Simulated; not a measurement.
# Timings for C2H7BClN: PBE, CCSD(T) and more

C2H7BClN (SMILES CB(Cl)CN) has 12 atoms, and is taken here as neutral and with spin multiplicity 1. A run at the CCSD(T)/def2-TZVPP level (264 basis functions) took 3.4 min, on 4 threads of an Arm Neoverse V1.

Neighbour distances include: B–Cl 1.77 Å, C–N 1.45 Å, B–C 1.56 Å, N–H 1.01 Å. Single points, computed with an electronic-structure code. Hardware for each run: 4 threads of an Arm Neoverse V1.

| Method | Basis | Energy (hartree) | Correlation energy (hartree) | HOMO–LUMO gap (eV) | Dipole (D) | Wall time | Notes |
| --- | --- | --- | --- | --- | --- | --- | --- |
| PBE-D4 | def2-TZVPP (264 functions) | −619.94727 | – | 3.69 | 1.78 | 2.8 s | also forces |
| r²SCAN-D4 | def2-TZVPP (264 functions) | −620.22467 | – | 4.36 | 1.88 | 5.5 s | also forces |
| PBE0-D4 | def2-TZVPP (264 functions) | −620.00975 | – | 6.17 | – | 3.3 s |  |
| ωB97M-V | def2-TZVPP (264 functions) | −620.24692 | – | 10.64 | 1.87 | 13 s | also forces |
| ωB97X-V | def2-TZVPP (264 functions) | −620.23899 | – | 10.92 | – | 8.5 s |  |
| B2PLYP | def2-TZVPP (264 functions) | −620.07325 | – | – | – | 6.5 s | 9 frozen orbitals |
| MP2 | def2-QZVPP (508 functions) | −619.50485 | −0.91738 | – | – | 27 s | 9 frozen orbitals |
| CCSD(T) | def2-TZVPP (264 functions) | −619.51041 | −0.94322 | – | – | 3.4 min | 9 frozen orbitals |

At the same numerical settings on the same kind of machine, r²SCAN-D4/def2-TZVPP took about 2.0 times as long as PBE-D4/def2-TZVPP, and ωB97M-V/def2-TZVPP about 4.5 times. No ratio to PBE-D4/def2-TZVPP is drawn for the other higher levels, since the runs differ in settings.

The CCSD(T)/def2-TZVPP run was launched with `dft run in.yaml --threads 4 --pin off --events-out ev --progress --plain --max-ram 10444MiB`.

Each time is the wall time of a single run on a shared host, where other jobs can slow it. The times of the program are those of a development build of December 2026. Unless noted, its times include a search for a lower state from other starts. Results belong to these settings; their convergence is not shown here.
